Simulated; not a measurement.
# CH7N2Sc: results and run times by method

CH7N2Sc has 11 atoms, and is taken here as neutral and with spin multiplicity 1. A run at the CCSD(T)/def2-SVP level (108 basis functions) took 14 s, on 2 threads of an Arm Neoverse V1. Every run below took under a minute.

Neighbour distances include: Sc–N 1.99 to 2.32 Å, Sc–C 1.93 Å, Sc–H 2.27 to 2.35 Å, N–H 1.02 to 1.04 Å. Single points, run with an electronic-structure code. Each one ran with 2 threads of an Arm Neoverse V1.

| Method | Basis | Energy (hartree) | Correlation energy (hartree) | Wall time | Notes |
| --- | --- | --- | --- | --- | --- |
| MP2 | def2-TZVPP (255 functions) | −911.57793 | −0.94569 | 6.9 s | 8 frozen orbitals |
| CCSD(T) | def2-SVP (108 functions) | −911.15407 | −0.80683 | 14 s | 8 frozen orbitals |

No cost ratio is given, since the runs differ in settings.

The CCSD(T)/def2-SVP run was launched with `dft run input.yaml --threads 2 --pin off --max-ram 5220MiB --events-out events.jsonl --progress --plain --runs-dir runs`.

Times are wall-clock times, each measured once on a shared host, where other jobs can slow it. The times of the program are those of a development build of December 2026. Unless noted, its times include a search for a lower state from other starts. Results belong to these settings; their convergence is not shown here.
